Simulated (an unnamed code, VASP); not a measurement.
# RuS2 at 2 levels of theory: results, times and hardware

The system is a crystal of composition RuS2. A relaxation of cell and atoms at the r²SCAN+rVV10 level (6 atoms, 4×4×6 k mesh) finished in 23 min in VASP, with 1 MPI rank on an Intel Xeon.

Starting cell: 6 atoms, space group P4_2/mnm, edges of 5.280, 5.280 and 3.637 Å, angles of 90°, 16.90 Å³ per atom. Relaxation of cell and atoms, run with VASP 6.6.1. Settings: plane waves to 550 eV with PAW (Ru_pv, S); a 4×4×6 k mesh; no spin polarisation. r²SCAN+rVV10 took 23 min with 1 MPI rank on an Intel Xeon. Result: relaxed volume 17.19 Å³/atom, no gap.

The time of r²SCAN+rVV10 includes a first relaxation with PBE, which took 4.9 min.

Starting cell: 6 atoms, space group P1, edges of 5.337, 5.188 and 3.672 Å, angles of 89.7°, 90.4° and 88.5°, 16.94 Å³ per atom. Relaxation of cell and atoms, computed with the unnamed code. Settings: plane waves to 420 eV with PAW; a 4×4×6 k mesh; no spin polarisation; PBEsol. Result: relaxed volume 14.99 Å³/atom, gap 0.78 eV.

Each step of the r²SCAN+rVV10 run was launched with `mpirun -np 1 vasp_std > vasp.out`.

Each time is the wall time of a single run on a host shared with other jobs, which makes it rough. The unnamed code was a development build of December 2026. Gaps are read on the k mesh, which can miss the band edges. The results hold for the settings shown, and need not be converged.
